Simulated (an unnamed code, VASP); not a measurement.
# The cost of calculations on Rb3NbO4

The system is a crystal of composition Rb3NbO4. A relaxation of cell and atoms at the r²SCAN+rVV10 level (8 atoms, 6×6×6 k mesh) finished in 32 s in the unnamed code, on 4 threads of an Arm Neoverse V1.

Starting cell: 8 atoms, space group I-43m, edges of 6.034 Å, angles of 109.5°, 21.14 Å³ per atom. Relaxation of cell and atoms, computed with the unnamed code. Settings: plane waves to 500 eV with PAW; a 6×6×6 k mesh; no spin polarisation. r²SCAN+rVV10 took 32 s on 4 threads of an Arm Neoverse V1. Result: relaxed volume 20.88 Å³/atom, gap 4.94 eV.

The cell is the same as at the start above. Single point with forces and stress, run with VASP 6.6.1. Settings: plane waves to 600 eV with PAW (Nb_sv, O, Rb_sv); a 4×4×4 k mesh; no spin polarisation; PBEsol. Result: gap 4.19 eV, pressure 0.0 GPa, largest force 0.023 eV/Å.

The r²SCAN+rVV10 run was launched with `dft run input.yaml --threads 4 --pin off --max-ram 4608MiB --backend cpu --events-out ev --progress --plain --runs-dir out`.

Each time is the wall time of a single run on a shared host, where other jobs can slow it. The times of the unnamed code are those of a development build of December 2026. Gaps are read on the k mesh, which can miss the band edges. The results hold for the settings shown, and need not be converged.
